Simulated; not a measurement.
# What r²SCAN and PBE0 cost for C2H2F4O

C2H2F4O (SMILES OC(F)C(F)(F)F) has 9 atoms, and is taken here as neutral and with spin multiplicity 3, which need not be its ground state. A run at the PBE0/def2-SVPD level (171 basis functions) finished in 26 s, on 2 threads of an Arm Neoverse N1.

Neighbour distances include: C–F 1.32 to 1.37 Å, C–O 1.36 Å, C–C 1.53 Å, O–H 0.97 Å. Single point, run with an electronic-structure code. Settings: def2-SVPD (171 functions); unrestricted. PBE0 took 26 s on 2 threads of an Arm Neoverse N1. Result: energy −550.78397 hartree.

Another geometry was used too. Neighbour distances include: C–F 1.33 to 1.38 Å, C–O 1.35 Å, C–C 1.55 Å, O–H 0.97 Å. Single point, run with an electronic-structure code. Settings: def2-SVP (108 functions); unrestricted; no search from other starts. r²SCAN-D4 took 8.4 s on 2 threads of an Arm Neoverse N1. Result: energy −551.03638 hartree.

The PBE0/def2-SVPD run was launched with `dft run input.yaml --threads 2 --pin off --max-ram 5220MiB --events-out events.jsonl --progress --plain --runs-dir runs`.

Times are wall-clock times, each measured once on a host shared with other jobs, which makes it rough. The times of the program are those of a development build of December 2026. Unless noted, its times include a search for a lower state from other starts. Results belong to these settings; their convergence is not shown here.
